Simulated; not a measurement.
# The cost of calculations on CH6FGaSi

CH6FGaSi (SMILES F[SiH2][CH2][GaH2]) has 10 atoms, and is taken here as neutral and with spin multiplicity 1. A run at the CCSD(T)/def2-TZVPP level (236 basis functions) finished in 2.3 min, on 4 threads of an Arm Neoverse V1. Every run below took under five minutes.

Neighbour distances include: Ga–C 1.99 Å, Si–F 1.63 Å, Si–C 1.84 Å, Ga–H 1.57 Å. Single points, run with an electronic-structure code. Each one ran with 4 threads of an Arm Neoverse V1.

| Method | Basis | Energy (hartree) | Correlation energy (hartree) | HOMO–LUMO gap (eV) | Dipole (D) | Wall time | Notes |
| --- | --- | --- | --- | --- | --- | --- | --- |
| LDA | def2-TZVPP (236 functions) | −2350.79249 | – | 4.60 | – | 1.2 s |  |
| BLYP-D4 | def2-TZVPP (236 functions) | −2356.07123 | – | 4.68 | – | 2.1 s |  |
| B97M-V | def2-TZVPP (236 functions) | −2355.55612 | – | 5.17 | – | 9.5 s |  |
| r²SCAN-D4 | def2-TZVPP (236 functions) | −2355.92755 | – | 5.32 | 1.88 | 5.0 s | also forces |
| HSE06-D4 | def2-TZVPP (236 functions) | −2355.49579 | – | 6.00 | – | 3.5 s |  |
| PBE0-D4 | def2-TZVPP (236 functions) | −2355.51049 | – | 6.76 | – | 3.2 s |  |
| r²SCANh-D4 | def2-TZVPP (236 functions) | −2355.90896 | – | 6.04 | – | 6.0 s |  |
| PBE-QIDH | def2-TZVPP (236 functions) | −2355.06980 | – | – | – | 5.5 s | 16 frozen orbitals |
| MP2 | def2-QZVPP (453 functions) | −2354.24738 | −1.07812 | – | – | 21 s | 16 frozen orbitals |
| RPA@PBE | def2-TZVPP (236 functions) | −2354.33118 | −1.28835 | – | – | 4.7 s | 16 frozen orbitals |
| CCSD(T) | def2-TZVPP (236 functions) | −2353.95802 | −0.84535 | – | – | 2.3 min | 16 frozen orbitals |

With matching settings and hardware, PBE-QIDH/def2-TZVPP took about 4.4 times as long as LDA/def2-TZVPP, RPA@PBE/def2-TZVPP about 3.8 times and CCSD(T)/def2-TZVPP about 110 times. No ratio to LDA/def2-TZVPP is drawn for r²SCAN-D4/def2-TZVPP or MP2/def2-QZVPP, since the runs differ in settings.

The CCSD(T)/def2-TZVPP run was launched with `dft run in.yaml --threads 4 --pin off --events-out ev --progress --plain --max-ram 10444MiB`.

Each time is the wall time of a single run on a host shared with other jobs, which makes it rough. The times of the program are those of a development build of December 2026. Unless noted, its times include a search for a lower state from other starts. Results belong to these settings; their convergence is not shown here.
